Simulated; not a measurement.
# La2H6O6 at 2 levels of theory: results, times and hardware

La2H6O6 has 14 atoms, and is taken here as neutral and with spin multiplicity 3, which need not be its ground state. A run at the PBE0-D4/def2-TZVP level (302 basis functions) took 2.6 min, on 4 threads of an Arm Neoverse V2. Every run below took under five minutes.

Neighbour distances: La–La 3.47 Å, La–O 2.20 to 2.68 Å, O–H 0.96 Å. Single points, run with an electronic-structure code. Settings: def2-TZVP (302 functions); unrestricted; no search from other starts; core potential. Each one ran with 4 threads of an Arm Neoverse V2.

| Method | Energy (hartree) | Wall time | Notes |
| --- | --- | --- | --- |
| PBE-D4 | −518.16191 | 33 s | started from an earlier run |
| PBE0-D4 | −518.06925 | 2.6 min |  |

No cost ratio is given, since the runs differ in settings.

The PBE0-D4 run was launched with `dft run in.yaml --threads 4 --pin off --events-out ev --progress --plain --max-ram 4787MiB`.

Each time is the wall time of a single run on a shared host, where other jobs can slow it. The times of the program are those of a development build of December 2026. The results hold for the settings shown, and need not be converged.
